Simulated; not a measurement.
# C2H6BrFSi at 8 levels of theory: results, times and hardware

C2H6BrFSi (SMILES C[Si](C)(F)Br) has 11 atoms, and is taken here as neutral and with spin multiplicity 1. A run at the CCSD(T)/def2-TZVPP level (267 basis functions) needed 8.0 s, on one NVIDIA H100 GPU and 2 threads of an AMD EPYC 7R13 (Zen 3). Every run below took under a minute.

Neighbour distances: Si–Br 2.22 Å, Si–F 1.60 Å, Si–C 1.85 Å, C–H 1.09 Å. Single points, run with an electronic-structure code.

| Method | Basis | Energy (hartree) | Correlation energy (hartree) | HOMO–LUMO gap (eV) | Dipole (D) | Wall time | Hardware | Notes |
| --- | --- | --- | --- | --- | --- | --- | --- | --- |
| PBE-D4 | def2-TZVPP (267 functions) | −3042.81265 | – | 6.98 | 2.39 | 4.3 s | 2 threads, AMD EPYC 7R13 (Zen 3) | also forces |
| r²SCAN-D4 | def2-TZVPP (267 functions) | −3043.42765 | – | 7.78 | 2.47 | 8.5 s | 2 threads, AMD EPYC 7R13 (Zen 3) | also forces |
| B3LYP-D4 | def2-TZVPP (267 functions) | −3043.62303 | – | 8.57 | 2.45 | 9.5 s | 2 threads, AMD EPYC 7R13 (Zen 3) | also forces |
| PBE0-D4 | def2-TZVPP (267 functions) | −3042.94819 | – | 9.15 | – | 6.0 s | 2 threads, AMD EPYC 7R13 (Zen 3) |  |
| ωB97M-V | def2-TZVPP (267 functions) | −3043.31999 | – | 12.80 | 2.46 | 20 s | 2 threads, AMD EPYC 7R13 (Zen 3) | also forces |
| B2PLYP | def2-TZVPP (267 functions) | −3042.92193 | – | – | – | 10 s | 2 threads, AMD EPYC 7R13 (Zen 3) | 17 frozen orbitals |
| MP2 | def2-QZVPP (510 functions) | −3041.70231 | −1.37385 | – | – | 9.5 s | 1 × NVIDIA H100 + 2 threads, AMD EPYC 7R13 (Zen 3) | 17 frozen orbitals |
| CCSD(T) | def2-TZVPP (267 functions) | −3041.33375 | −1.07238 | – | – | 8.0 s | 1 × NVIDIA H100 + 2 threads, AMD EPYC 7R13 (Zen 3) | 17 frozen orbitals |

On like hardware and at like settings, r²SCAN-D4/def2-TZVPP took about 2.0 times as long as PBE-D4/def2-TZVPP, and ωB97M-V/def2-TZVPP about 4.6 times. No ratio to PBE-D4/def2-TZVPP is drawn for some of the others, since the runs differ in hardware or settings.

Neighbour distances at the start: Si–Br 2.25 Å, Si–F 1.64 Å, Si–C 1.87 Å, C–H 1.11 Å. Geometry optimisation, run with an electronic-structure code. Settings: def2-TZVP (214 functions). PBE0-D4 took 15 s on one NVIDIA H100 GPU and 2 threads of an AMD EPYC 7R13 (Zen 3). Result: energy −3042.94587 hartree, dipole 2.48 D.

The CCSD(T)/def2-TZVPP run was launched with `dft run in.yaml --threads 2 --pin off --events-out ev --progress --plain --max-ram 32768MiB --backend cuda --devices 0, --max-vram 18GiB`.

Times are wall-clock times, each measured once on a shared host, where other jobs can slow it. Other jobs may have used the GPU too. The times of the program are those of a development build of December 2026. Unless noted, its times include a search for a lower state from other starts. The results hold for the settings shown, and need not be converged.
